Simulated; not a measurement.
ZrHCl3: results and run times by method

ZrHCl3 has 5 atoms, and is taken here with a charge of +1 and with spin multiplicity 2. A run at the PBE0-D4/def2-TZVP level (157 basis functions) needed 4.7 s, on 4 threads of an Arm Neoverse V2, building on an earlier run. Every run below took under a minute.

Neighbour distances: Zr–Cl 2.33 Å, Zr–H 1.83 Å. Single points, run with an electronic-structure code. Settings: def2-TZVP (157 functions); unrestricted; no search from other starts; core potential; started from an earlier run. Each one ran with 4 threads of an Arm Neoverse V2.

Method     Energy (hartree)  Wall time
PBE-D4     −1427.58155       5.5 s
r²SCAN-D4  −1428.05520       20 s
PBE0-D4    −1427.64565       4.7 s

No ratio to PBE-D4 is drawn for r²SCAN-D4 or PBE0-D4, because of a start from an earlier run.

The PBE0-D4 run was launched with:
    dft run in.yaml --threads 4 --pin off --events-out ev --progress --plain --max-ram 3916MiB

Times are wall-clock times, each measured once on a shared host, where other jobs can slow it. The times of the program are those of a development build of December 2026. Results belong to these settings; their convergence is not shown here.
